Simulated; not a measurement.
# How long does CCSD(T) take for C4H7FGeS?

C4H7FGeS (SMILES CSCC#[C][GeH2][F]) has 14 atoms, and is taken here as neutral and with spin multiplicity 1. A run at the CCSD(T)/def2-SVP level (155 basis functions) took 51 s, on 4 threads of an Arm Neoverse V1. Every run below took under a minute.

Neighbour distances include: Ge–F 1.75 Å, Ge–C 1.89 Å, C–S 1.82 to 1.84 Å, C–C 1.22 to 1.46 Å. Single points, computed with an electronic-structure code. Hardware for each run: 4 threads of an Arm Neoverse V1.
- MP2 (def2-TZVPP, 343 functions; 19 frozen orbitals): 11 s; energy −2729.30287 hartree, correlation energy −1.32361 hartree
- CCSD(T) (def2-SVP, 155 functions; 19 frozen orbitals): 51 s; energy −2728.43416 hartree, correlation energy −1.16285 hartree

No ratio is drawn from the two times, since the runs differ in settings.

Another geometry was used too. Neighbour distances include: Ge–F 1.75 Å, Ge–C 1.89 Å, C–S 1.81 to 1.84 Å, C–C 1.21 to 1.44 Å. Single point, run with an electronic-structure code. Settings: def2-SVP (155 functions); no search from other starts. r²SCAN-D4 took 2.4 s on 4 threads of an Arm Neoverse V1. Result: energy −2730.88877 hartree.

The CCSD(T)/def2-SVP run was launched with `dft run input.yaml --threads 4 --pin off --max-ram 7830MiB --events-out events.jsonl --progress --plain --runs-dir runs`.

Times are wall-clock times, each measured once on a host shared with other jobs, which makes it rough. The times of the program are those of a development build of December 2026. Unless noted, its times include a search for a lower state from other starts. Results belong to these settings; their convergence is not shown here.
